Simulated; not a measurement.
Timings for C2H6GeSe: PBE, CCSD(T) and more

C2H6GeSe (SMILES C=[C]([GeH3])[SeH]) has 10 atoms, and is taken here as neutral and with spin multiplicity 1. A run at the CCSD(T)/def2-TZVPP level (242 basis functions) needed 4.2 min, on 4 threads of an Arm Neoverse V1. Every run below took under five minutes.

Neighbour distances include: C–Se 1.91 Å, Ge–C 1.94 Å, C–C 1.33 Å, Se–H 1.47 Å. Single points, computed with an electronic-structure code. Each one ran with 4 threads of an Arm Neoverse V1.

Method     Basis                       Energy (hartree)  Correlation energy (hartree)  HOMO–LUMO gap (eV)  Dipole (D)  Wall time  Notes
PBE-D4     def2-TZVPP (242 functions)  −4557.58687       –                             4.02                0.60        2.8 s      also forces
r²SCAN-D4  def2-TZVPP (242 functions)  −4558.30012       –                             4.41                0.70        5.5 s      also forces
PBE0-D4    def2-TZVPP (242 functions)  −4557.72872       –                             6.01                –           4.0 s
ωB97M-V    def2-TZVPP (242 functions)  −4558.06695       –                             10.15               0.75        14 s       also forces
ωB97X-V    def2-TZVPP (242 functions)  −4557.93378       –                             10.40               –           9.5 s
B2PLYP     def2-TZVPP (242 functions)  −4557.54451       –                             –                   –           7.0 s      20 frozen orbitals
MP2        def2-QZVPP (472 functions)  −4555.97567       −1.45348                      –                   –           32 s       20 frozen orbitals
CCSD(T)    def2-TZVPP (242 functions)  −4555.36437       −0.93520                      –                   –           4.2 min    20 frozen orbitals

On like hardware and at like settings, r²SCAN-D4/def2-TZVPP took about 2.0 times as long as PBE-D4/def2-TZVPP, and ωB97M-V/def2-TZVPP about 5.0 times. No ratio to PBE-D4/def2-TZVPP is drawn for the other higher levels, since the runs differ in settings.

The CCSD(T)/def2-TZVPP run was launched with:
    dft run in.yaml --threads 4 --pin off --events-out ev --progress --plain --max-ram 10444MiB

Each time is the wall time of a single run on a shared host, where other jobs can slow it. The times of the program are those of a development build of December 2026. Unless noted, its times include a search for a lower state from other starts. The results hold for the settings shown, and need not be converged.
